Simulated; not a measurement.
# CH5NSn at 11 levels of theory: results, times and hardware

CH5NSn (SMILES C=[N][SnH3]) has 8 atoms, and is taken here as neutral and with spin multiplicity 1. A run at the CCSD(T)/def2-TZVPP level (182 basis functions) needed 87 s, on 2 threads of an Arm Neoverse V1.

Neighbour distances: Sn–N 2.06 Å, C–N 1.26 Å, Sn–H 1.70 to 1.72 Å, C–H 1.10 Å. Single points, run with an electronic-structure code. Settings: core potential. Each one ran with 2 threads of an Arm Neoverse V1.

| Method | Basis | Energy (hartree) | Correlation energy (hartree) | HOMO–LUMO gap (eV) | Dipole (D) | Wall time | Notes |
| --- | --- | --- | --- | --- | --- | --- | --- |
| BLYP-D4 | def2-TZVPP (182 functions) | −310.06618 | – | 3.82 | – | 2.4 s |  |
| revPBE-D4 | def2-TZVPP (182 functions) | −310.18058 | – | 3.83 | – | 2.1 s |  |
| B97M-V | def2-TZVPP (182 functions) | −310.14462 | – | 4.49 | – | 11 s |  |
| r²SCAN-D4 | def2-TZVPP (182 functions) | −310.16941 | – | 4.26 | 1.33 | 5.5 s | also forces |
| BHLYP-D4 | def2-TZVPP (182 functions) | −310.02143 | – | 8.64 | – | 3.0 s |  |
| HSE06-D4 | def2-TZVPP (182 functions) | −310.03020 | – | 5.46 | – | 3.0 s |  |
| PBE0-D4 | def2-TZVPP (182 functions) | −310.03774 | – | 6.25 | – | 2.9 s |  |
| B2PLYP | def2-TZVPP (182 functions) | −309.85480 | – | – | – | 6.0 s | 6 frozen orbitals |
| MP2 | def2-QZVPP (346 functions) | −309.50626 | −0.93645 | – | – | 18 s | 6 frozen orbitals |
| RPA@PBE | def2-TZVPP (182 functions) | −309.61758 | −1.10005 | – | – | 6.0 s | 6 frozen orbitals |
| CCSD(T) | def2-TZVPP (182 functions) | −309.31190 | −0.74858 | – | – | 87 s | 6 frozen orbitals |

With matching settings and hardware, B2PLYP/def2-TZVPP took about 2.5 times as long as BLYP-D4/def2-TZVPP, RPA@PBE/def2-TZVPP about 2.5 times and CCSD(T)/def2-TZVPP about 36 times. No ratio to BLYP-D4/def2-TZVPP is drawn for r²SCAN-D4/def2-TZVPP or MP2/def2-QZVPP, since the runs differ in settings.

The CCSD(T)/def2-TZVPP run was launched with `dft run in.yaml --threads 2 --pin off --events-out ev --progress --plain --max-ram 4352MiB`.

Each time is the wall time of a single run on a host shared with other jobs, which makes it rough. The times of the program are those of a development build of December 2026. Unless noted, its times include a search for a lower state from other starts. The results hold for the settings shown, and need not be converged.
